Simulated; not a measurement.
# The cost of calculations on CHCuFLiSi

CHCuFLiSi has 6 atoms, and is taken here as neutral and with spin multiplicity 1. A run at the CCSD(T)/def2-TZVP level (164 basis functions) needed 1.9 min, on 2 threads of an Intel Xeon at 2.5 GHz (Skylake/Cascade Lake).

Neighbour distances include: Cu–Si 2.32 Å, Cu–F 1.86 Å, Cu–C 1.85 Å, Li–Cu 2.35 Å. Single points, computed with an electronic-structure code. Hardware for each run: 2 threads of an Intel Xeon at 2.5 GHz (Skylake/Cascade Lake).
- PBE0 (def2-TZVPD, 194 functions; also forces): 12 s; energy −2075.66995 hartree, HOMO–LUMO gap 3.95 eV, dipole 3.42 D
- CCSD(T) (def2-TZVP, 164 functions; 12 frozen orbitals): 1.9 min; energy −2074.51236 hartree, correlation energy −1.24853 hartree

No ratio is drawn from the two times, since the runs differ in settings.

Another geometry was used too. Neighbour distances include: Cu–Si 2.63 Å, Cu–F 1.92 Å, Cu–C 1.96 Å, Li–Cu 2.74 Å. Single point, computed with an electronic-structure code. Settings: def2-SVP (91 functions); no search from other starts. r²SCAN-D4 took 3.6 s on 2 threads of an Intel Xeon at 2.5 GHz (Skylake/Cascade Lake). Result: energy −2075.57118 hartree.

The CCSD(T)/def2-TZVP run was launched with `dft run input.yaml --threads 2 --pin off --max-ram 4350MiB --events-out events.jsonl --progress --plain --runs-dir runs`.

Each time is the wall time of a single run on a host shared with other jobs, which makes it rough. The times of the program are those of a development build of December 2026. Unless noted, its times include a search for a lower state from other starts. Results belong to these settings; their convergence is not shown here.
